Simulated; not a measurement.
# Timings for C5H8OSi: HF and r²SCAN

C5H8OSi (SMILES CC1=C[SiH2]C=C1O) has 15 atoms, and is taken here as neutral and with spin multiplicity 1. A run at the r²SCAN-D4/def2-SVP level (142 basis functions) needed 3.9 s, on 2 threads of an Intel Xeon at 2.7 GHz.

Neighbour distances include: Si–C 1.87 to 1.88 Å, C–O 1.36 Å, C–C 1.34 to 1.50 Å, Si–H 1.46 Å. Single points, computed with an electronic-structure code. Each one ran with 2 threads of an Intel Xeon at 2.7 GHz.

| Method | Basis | Energy (hartree) | HOMO–LUMO gap (eV) | Wall time | Notes |
| --- | --- | --- | --- | --- | --- |
| r²SCAN-D4 | def2-SVP (142 functions) | −559.55829 | 3.37 | 3.9 s | no search from other starts |
| HF | STO-3G (47 functions) | −551.08544 | – | 0.43 s |  |

No ratio is drawn from the two times, since the runs differ in settings.

The r²SCAN-D4/def2-SVP run was launched with `dft run input.yaml --threads 2 --pin off --max-ram 5220MiB --events-out events.jsonl --progress --plain --runs-dir runs`.

Times are wall-clock times, each measured once on a shared host, where other jobs can slow it. The program was a development build of December 2026, and later builds may differ in speed. Unless noted, its times include a search for a lower state from other starts. Results belong to these settings; their convergence is not shown here.
